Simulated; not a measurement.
# How long does CCSD(T) take for Nb2?

Nb2 has 2 atoms, and is taken here with a charge of +1 and with spin multiplicity 2. A run at the CCSD(T)/def2-QZVPP level (162 basis functions) took 1.7 min, on one NVIDIA H100 GPU and 2 threads of an AMD EPYC 7R13 (Zen 3). Every run below took under five minutes.

Neighbour distances: Nb–Nb 2.05 Å. Single points, computed with an electronic-structure code. Settings: unrestricted; core potential.

| Method | Basis | Energy (hartree) | Correlation energy (hartree) | Wall time | Hardware | Notes |
| --- | --- | --- | --- | --- | --- | --- |
| PBE-D4 | def2-TZVPP (112 functions) | −113.61967 | – | 60 s | 2 threads, AMD EPYC 7R13 (Zen 3) |  |
| r²SCAN-D4 | def2-TZVPP (112 functions) | −113.61305 | – | 95 s | 2 threads, AMD EPYC 7R13 (Zen 3) |  |
| B3LYP-D4 | def2-TZVPP (112 functions) | −113.59873 | – | 51 s | 2 threads, AMD EPYC 7R13 (Zen 3) |  |
| PBE0-D4 | def2-TZVPP (112 functions) | −113.53283 | – | 50 s | 2 threads, AMD EPYC 7R13 (Zen 3) |  |
| ωB97M-V | def2-TZVPP (112 functions) | −113.35523 | – | 3.1 min | 2 threads, AMD EPYC 7R13 (Zen 3) |  |
| B2PLYP | def2-TZVPP (112 functions) | −113.40340 | – | 65 s | 2 threads, AMD EPYC 7R13 (Zen 3) | no frozen orbitals |
| CCSD(T) | def2-TZVPP (112 functions) | −113.22466 | −0.82764 | 48 s | 1 × NVIDIA H100 + 2 threads, AMD EPYC 7R13 (Zen 3) | no frozen orbitals |
| CCSD(T) | def2-QZVPP (162 functions) | −113.32503 | −0.92454 | 1.7 min | 1 × NVIDIA H100 + 2 threads, AMD EPYC 7R13 (Zen 3) | no frozen orbitals |

No ratio to PBE-D4/def2-TZVPP is drawn for the higher levels, because of different hardware or settings or searches for a lower state. ⟨S²⟩ of the unrestricted determinant reaches 2.77, against 0.75 for a pure spin state. The T1 diagnostic reaches 0.095, so coupled cluster is less dependable here than usual. A busy host probably lengthened the runs of CCSD(T)/def2-TZVPP and CCSD(T)/def2-QZVPP.

The CCSD(T)/def2-QZVPP run was launched with `dft run in.yaml --threads 2 --pin off --events-out ev --progress --plain --max-ram 32768MiB --backend cuda --devices 0, --max-vram 18GiB`.

Times are wall-clock times, each measured once on a shared host, where other jobs can slow it. Other jobs may have used the GPU too. The times of the program are those of a development build of December 2026. Unless noted, its times include a search for a lower state from other starts. Results belong to these settings; their convergence is not shown here.
